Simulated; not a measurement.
# The cost of calculations on Ge3H5

Ge3H5 has 8 atoms, and is taken here with a charge of −1 and with spin multiplicity 1. A run at the CCSD(T)/def2-SVPD level (154 basis functions) needed 46 s, on 4 threads of an Arm Neoverse V1, building on an earlier run. Every run below took under a minute.

Neighbour distances: Ge–Ge 2.42 Å, Ge–H 1.59 to 1.60 Å. Single points, run with an electronic-structure code. Settings: no search from other starts. Each run used 4 threads of an Arm Neoverse V1.

| Method | Basis | Energy (hartree) | Correlation energy (hartree) | HOMO–LUMO gap (eV) | Wall time | Notes |
| --- | --- | --- | --- | --- | --- | --- |
| BLYP-D4 | def2-TZVPD (207 functions) | −6234.23000 | – | 1.54 | 3.8 s | started from an earlier run |
| PBE-D4 | def2-TZVPD (207 functions) | −6233.10700 | – | 1.58 | 2.9 s | started from an earlier run |
| r²SCAN-D4 | def2-TZVPD (207 functions) | −6234.02023 | – | 1.74 | 6.5 s | started from an earlier run |
| HF | 6-31G (91 functions) | −6227.95033 | – | 6.71 | 0.85 s |  |
| HSE06-D4 | def2-TZVPD (207 functions) | −6233.26275 | – | 2.12 | 5.5 s | started from an earlier run |
| r²SCANh-D4 | def2-TZVPD (207 functions) | −6233.99420 | – | 2.21 | 8.5 s | started from an earlier run |
| ωB97X-V | def2-TZVPD (207 functions) | −6233.45489 | – | 6.20 | 13 s | started from an earlier run |
| MP2 | def2-TZVPD (207 functions) | −6229.76909 | −0.77279 | – | 6.5 s | 27 frozen orbitals; started from an earlier run |
| RPA@PBE | def2-TZVPD (207 functions) | −6230.14755 | −1.23533 | – | 6.5 s | 27 frozen orbitals; started from an earlier run |
| CCSD(T) | def2-SVPD (154 functions) | −6228.97358 | −0.76898 | – | 46 s | 27 frozen orbitals; started from an earlier run |

No ratio to PBE-D4/def2-TZVPD is drawn for the higher levels, because of different settings or a start from an earlier run.

The CCSD(T)/def2-SVPD run was launched with `dft run in.yaml --threads 4 --pin off --events-out ev --progress --plain --max-ram 3916MiB`.

Times are wall-clock times, each measured once on a host shared with other jobs, which makes it rough. The program was a development build of December 2026, and later builds may differ in speed. The results hold for the settings shown, and need not be converged.
